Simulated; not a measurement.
How long does CCSD(T) take for C2H6Be2Cl2?

C2H6Be2Cl2 has 12 atoms, and is taken here as neutral and with spin multiplicity 1. A run at the CCSD(T)/def2-SVP level (112 basis functions) took 9.5 s, on 4 threads of an Arm Neoverse V1, building on an earlier run. Every run below took under a minute.

Neighbour distances: Be–Cl 1.87 Å, Be–C 1.83 Å, Be–Be 1.99 Å, C–H 1.11 to 1.12 Å. Single points, computed with an electronic-structure code. Settings: no search from other starts; started from an earlier run. Each run used 4 threads of an Arm Neoverse V1.

Method     Basis                      Energy (hartree)  Correlation energy (hartree)  HOMO–LUMO gap (eV)  Dipole (D)  Wall time  Notes
PBE-D4     def2-TZVP (210 functions)  −1029.40215       –                             5.24                2.67        2.9 s      also forces
B97M-V     def2-TZVP (210 functions)  −1029.76448       –                             5.97                –           11 s
r²SCAN-D4  def2-TZVP (210 functions)  −1029.82940       –                             5.94                –           5.5 s
HF         def2-TZVP (210 functions)  −1027.73078       –                             12.82               –           2.0 s
PBE0-D4    def2-TZVP (210 functions)  −1029.50724       –                             7.40                –           3.7 s
B2PLYP     def2-TZVP (210 functions)  −1029.58404       –                             –                   –           6.0 s      12 frozen orbitals
MP2        def2-TZVP (210 functions)  −1028.60759       −0.87681                      –                   –           2.6 s      12 frozen orbitals
CCSD(T)    def2-SVP (112 functions)   −1028.00216       −0.71342                      –                   –           9.5 s      12 frozen orbitals

No ratio to PBE-D4/def2-TZVP is drawn for the higher levels, since the runs differ in settings.

The CCSD(T)/def2-SVP run was launched with:
    dft run in.yaml --threads 4 --pin off --events-out ev --progress --plain --max-ram 4787MiB

Times are wall-clock times, each measured once on a host shared with other jobs, which makes it rough. The program was a development build of December 2026, and later builds may differ in speed. The results hold for the settings shown, and need not be converged.
